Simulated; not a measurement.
C9H18O: results and run times by method

C9H18O (SMILES CC(C)CC(=O)CC(C)C) has 28 atoms, and is taken here as neutral and with spin multiplicity 3, which need not be its ground state. A run at the B3LYP-D4/def2-TZVP level (418 basis functions) needed 17 s, on 4 threads of an Intel Xeon 6975P-C (Granite Rapids).

Neighbour distances: C–O 1.21 Å, C–C 1.51 to 1.53 Å, C–H 1.09 to 1.10 Å. Single point with forces, run with an electronic-structure code. Settings: pcseg-2 (552 functions); unrestricted. revPBE0 took 9.5 s on one NVIDIA H100 GPU and 4 threads of an AMD EPYC 7R13 (Zen 3). Result: energy −428.86559 hartree, dipole 1.60 D.

Another geometry was used too. Neighbour distances: C–O 1.21 Å, C–C 1.52 to 1.54 Å, C–H 1.09 to 1.10 Å. Single point with forces, computed with an electronic-structure code. Settings: def2-TZVP (418 functions); unrestricted. B3LYP-D4 took 17 s on 4 threads of an Intel Xeon 6975P-C (Granite Rapids). Result: energy −429.10504 hartree, dipole 1.66 D.

The B3LYP-D4/def2-TZVP run was launched with:
    dft run input.yaml --threads 4 --pin off --max-ram 11264MiB --backend cpu --events-out ev --progress --plain --runs-dir out

Each time is the wall time of a single run on a shared host, where other jobs can slow it. Other jobs may have used the GPU too. The program was a development build of December 2026, and later builds may differ in speed. Unless noted, its times include a search for a lower state from other starts. Results belong to these settings; their convergence is not shown here.
